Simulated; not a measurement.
# The cost of calculations on Si2SeCl6

Si2SeCl6 has 9 atoms, and is taken here as neutral and with spin multiplicity 1. A run at the CCSD(T)/def2-SVP level (176 basis functions) finished in 53 s, on 4 threads of an Arm Neoverse V2, building on an earlier run. Every run below took under a minute.

Neighbour distances: Si–Se 2.27 Å, Si–Cl 2.05 Å. Single points, run with an electronic-structure code. Settings: no search from other starts. Each one ran with 4 threads of an Arm Neoverse V2.

| Method | Basis | Energy (hartree) | Correlation energy (hartree) | HOMO–LUMO gap (eV) | Wall time | Notes |
| --- | --- | --- | --- | --- | --- | --- |
| PBE-D4 | def2-SVP (176 functions) | −5739.00773 | – | 4.63 | 2.3 s | started from an earlier run |
| r²SCAN-D4 | def2-TZVP (344 functions) | −5742.00613 | – | 5.06 | 13 s | started from an earlier run |
| HF | cc-pVTZ (315 functions) | −5735.28277 | – | – | 8.0 s |  |
| PBE0-D4 | def2-SVP (176 functions) | −5739.36748 | – | 6.72 | 4.5 s | started from an earlier run |
| RPA@PBE | def2-SVP (176 functions) | −5735.51446 | −1.87385 | – | 6.0 s | 49 frozen orbitals; started from an earlier run |
| CCSD(T) | def2-SVP (176 functions) | −5735.03098 | −1.30469 | – | 53 s | 49 frozen orbitals; started from an earlier run |

No ratio to PBE-D4/def2-SVP is drawn for the higher levels, because of different settings or a start from an earlier run.

The CCSD(T)/def2-SVP run was launched with `dft run in.yaml --threads 4 --pin off --events-out ev --progress --plain --max-ram 4787MiB`.

Times are wall-clock times, each measured once on a shared host, where other jobs can slow it. The program was a development build of December 2026, and later builds may differ in speed. Results belong to these settings; their convergence is not shown here.
